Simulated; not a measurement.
# Mo2PtTe2 at 2 levels of theory: results, times and hardware

The system is a crystal of composition Mo2PtTe2. A run at the r²SCAN level (5 atoms, 12×12×4 k mesh) finished in 19 s, on 1 thread of an Intel Xeon 6975P-C (Granite Rapids). Every run below took under a minute.

Cell: 5 atoms, space group P-3m1, edges of 3.213, 3.213 and 12.467 Å, angles of 90°, 90° and 120°, 22.29 Å³ per atom. Single points with forces and stress, run with an electronic-structure code. Settings: a 12×12×4 k mesh; no spin polarisation. Each run used 1 thread of an Intel Xeon 6975P-C (Granite Rapids).
- PBE (plane waves to 420 eV with PAW; also bands on a path, DOS, Bader charges, populations and fields on a grid): 48 s; no gap, pressure 0.0 GPa, largest force 0.000 eV/Å
- r²SCAN (plane waves to 500 eV with PAW): 19 s; no gap, pressure −1.8 GPa, largest force 0.289 eV/Å

No cost ratio is given, since the runs differ in settings.

The r²SCAN run was launched with `dft run input.yaml --threads 1 --pin off --max-ram 2560MiB --backend cpu --events-out ev --progress --plain --runs-dir out`.

Each time is the wall time of a single run on a shared host, where other jobs can slow it. The program was a development build of December 2026, and later builds may differ in speed. Results belong to these settings; their convergence is not shown here.
